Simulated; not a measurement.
# How long does CCSD(T) take for CH3AlS2?

CH3AlS2 has 7 atoms, and is taken here as neutral and with spin multiplicity 1. A run at the CCSD(T)/def2-TZVPP level (199 basis functions) finished in 16 s, on 2 threads of an AMD EPYC 9R45 (Zen 5).

Neighbour distances include: S–S 2.05 Å, Al–S 2.27 Å, C–S 1.83 to 1.87 Å, Al–H 1.57 to 1.58 Å. Single points, run with an electronic-structure code. Settings: def2-TZVPP (199 functions). Each run used 2 threads of an AMD EPYC 9R45 (Zen 5).
- PBE-D4: 1.0 s; energy −1078.16202 hartree
- r²SCAN-D4: 1.8 s; energy −1078.57652 hartree
- B3LYP-D4: 1.4 s; energy −1078.74225 hartree
- PBE0-D4: 1.4 s; energy −1078.24369 hartree, HOMO–LUMO gap 4.21 eV
- ωB97M-V: 4.0 s; energy −1078.59722 hartree
- CCSD(T) (16 frozen orbitals): 16 s; energy −1077.20464 hartree, correlation energy −0.68160 hartree

At the same numerical settings on the same kind of machine, r²SCAN-D4 took about 1.8 times as long as PBE-D4, ωB97M-V about 4.0 times and CCSD(T) about 16 times.

The CCSD(T) run was launched with `dft run in.yaml --threads 2 --pin off --events-out ev --progress --plain --max-ram 4352MiB`.

Times are wall-clock times, each measured once on a host shared with other jobs, which makes it rough. The times of the program are those of a development build of December 2026. Unless noted, its times include a search for a lower state from other starts. The results hold for the settings shown, and need not be converged.
